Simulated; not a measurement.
# The cost of calculations on GeSi

GeSi has 2 atoms, and is taken here as neutral and with spin multiplicity 3, which need not be its ground state. A run at the CCSDT(Q)/aug-cc-pVTZ level (109 basis functions) took 41 s, on one NVIDIA H100 GPU and 2 threads of an AMD EPYC 7R13 (Zen 3). Every run below took under five minutes.

Neighbour distances: Ge–Si 2.46 Å. Single points, computed with an electronic-structure code. Settings: aug-cc-pVTZ (109 functions); unrestricted.

| Method | Energy (hartree) | Correlation energy (hartree) | Wall time | Hardware | Notes |
| --- | --- | --- | --- | --- | --- |
| PBE | −2365.98872 | – | 4.1 s | 1 × NVIDIA H100 + 2 threads, AMD EPYC 7R13 (Zen 3) |  |
| r²SCAN | −2366.40388 | – | 7.0 s | 1 × NVIDIA H100 + 2 threads, AMD EPYC 7R13 (Zen 3) |  |
| HF | −2364.26800 | – | 15 s | 1 thread, AMD EPYC 7R13 (Zen 3) |  |
| B3LYP | −2366.51130 | – | 6.0 s | 1 × NVIDIA H100 + 2 threads, AMD EPYC 7R13 (Zen 3) |  |
| PBE0 | −2366.06011 | – | 3.6 s | 1 × NVIDIA H100 + 2 threads, AMD EPYC 7R13 (Zen 3) |  |
| ωB97M-V | −2366.31012 | – | 5.5 s | 1 × NVIDIA H100 + 2 threads, AMD EPYC 7R13 (Zen 3) |  |
| B2PLYP | −2365.91343 | – | 3.2 s | 1 × NVIDIA H100 + 2 threads, AMD EPYC 7R13 (Zen 3) | 19 frozen orbitals |
| RPA@PBE | −2364.56454 | −0.32679 | 7.0 s | 1 × NVIDIA H100 + 2 threads, AMD EPYC 7R13 (Zen 3) | 19 frozen orbitals |
| CCSD(T) | −2364.46493 | −0.19691 | 60 s | 1 × NVIDIA H100 + 2 threads, AMD EPYC 7R13 (Zen 3) | 19 frozen orbitals |
| CCSDT(Q) | −2364.46779 | −0.19977 | 41 s | 1 × NVIDIA H100 + 2 threads, AMD EPYC 7R13 (Zen 3) | 19 frozen orbitals |

No ratio to PBE is drawn for the higher levels, because of searches for a lower state. CCSDT(Q) lies 2.86 millihartree below CCSD(T). A busy host probably lengthened the run of RPA@PBE.

The CCSDT(Q) run was launched with `dft run in.yaml --threads 2 --pin off --events-out ev --progress --plain --max-ram 16896MiB --backend cuda --devices 0, --max-vram 18GiB`.

Each time is the wall time of a single run on a host shared with other jobs, which makes it rough. Other jobs may have used the GPU too. The program was a development build of December 2026, and later builds may differ in speed. Unless noted, its times include a search for a lower state from other starts. Results belong to these settings; their convergence is not shown here.
